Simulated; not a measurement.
# How long does CCSD(T) take for C6H4F6O2Zn?

C6H4F6O2Zn (SMILES [CH3][Zn-]1[O]C(C(F)(F)F)=CC(C(F)(F)F)=[O+]1) has 19 atoms, and is taken here as neutral and with spin multiplicity 1. A run at the CCSD(T)/def2-TZVPP level (554 basis functions) took 1.7 min, on one NVIDIA H100 GPU and 11 threads of an AMD EPYC 7R13 (Zen 3). Every run below took under five minutes.

Neighbour distances include: Zn–O 1.98 Å, Zn–C 1.94 Å, C–F 1.33 Å, C–O 1.25 Å. Single points, run with an electronic-structure code. Each one ran with one NVIDIA H100 GPU and 11 threads of an AMD EPYC 7R13 (Zen 3).

| Method | Basis | Energy (hartree) | Correlation energy (hartree) | HOMO–LUMO gap (eV) | Dipole (D) | Wall time | Notes |
| --- | --- | --- | --- | --- | --- | --- | --- |
| LDA | def2-TZVPP (554 functions) | −2750.62538 | – | 3.26 | – | 2.4 s |  |
| revPBE-D4 | def2-TZVPP (554 functions) | −2760.04033 | – | 3.35 | – | 2.5 s |  |
| B97M-V | def2-TZVPP (554 functions) | −2759.82399 | – | 3.70 | – | 3.2 s |  |
| r²SCAN-D4 | def2-TZVPP (554 functions) | −2759.98545 | – | 3.57 | 0.35 | 3.1 s | also forces |
| HSE06-D4 | def2-TZVPP (554 functions) | −2759.15398 | – | 4.49 | – | 2.7 s |  |
| LC-ωPBE | def2-TZVPP (554 functions) | −2759.62017 | – | 9.94 | – | 2.5 s |  |
| PBE0-D4 | def2-TZVPP (554 functions) | −2759.19863 | – | 5.28 | – | 2.5 s |  |
| B2PLYP | def2-TZVPP (554 functions) | −2759.53950 | – | – | – | 4.1 s | 23 frozen orbitals |
| MP2 | def2-QZVPP (1018 functions) | −2757.92064 | −3.67001 | – | – | 7.0 s | 23 frozen orbitals |
| RPA@PBE | def2-TZVPP (554 functions) | −2758.94486 | −4.99672 | – | – | 4.4 s | 23 frozen orbitals |
| CCSD(T) | def2-TZVPP (554 functions) | −2757.65472 | −3.48812 | – | – | 1.7 min | 23 frozen orbitals |

No ratio to LDA/def2-TZVPP is drawn for the higher levels, because of different settings or a GPU on a shared host.

The CCSD(T)/def2-TZVPP run was launched with `dft run in.yaml --threads 11 --pin off --events-out ev --progress --plain --max-ram 110592MiB --backend cuda --devices 0, --max-vram 75GiB`.

Each time is the wall time of a single run on a shared host, where other jobs can slow it. The times of the program are those of a development build of December 2026. Unless noted, its times include a search for a lower state from other starts. Results belong to these settings; their convergence is not shown here.
